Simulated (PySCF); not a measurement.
# What CAM-B3LYP and ωB97X cost for C4H7N2

C4H7N2 (SMILES C[N+]1=CCC=N1) has 13 atoms, and is taken here with a charge of +1 and with spin multiplicity 1. A run at the ωB97X-D3(BJ)/def2-TZVP level (228 basis functions) took 13 s in PySCF, on 1 thread of an Arm Neoverse V1. Every run below took under a minute.

Neighbour distances: N–N 1.39 Å, C–N 1.28 to 1.45 Å, C–C 1.47 to 1.49 Å, C–H 1.09 to 1.11 Å. TDDFT calculation with polarisability, run with PySCF 2.14.0 (with in-house routines). Settings: def2-SVPD (176 functions); density fitting. CAM-B3LYP (6 singlets) took 18 s on 1 thread of an Arm Neoverse V1. Result: lowest singlet excitation 5.32 eV, HOMO–LUMO gap 9.14 eV.

The geometry is the same as above. Single point, run with PySCF 2.14.0 (with in-house routines). Settings: def2-TZVP (228 functions); density fitting. ωB97X-D3(BJ) took 13 s on 1 thread of an Arm Neoverse V1. Result: energy −266.05453 hartree, HOMO–LUMO gap 11.24 eV.

Times are wall-clock times, each measured once on a host shared with other jobs, which makes it rough. The results hold for the settings shown, and need not be converged.
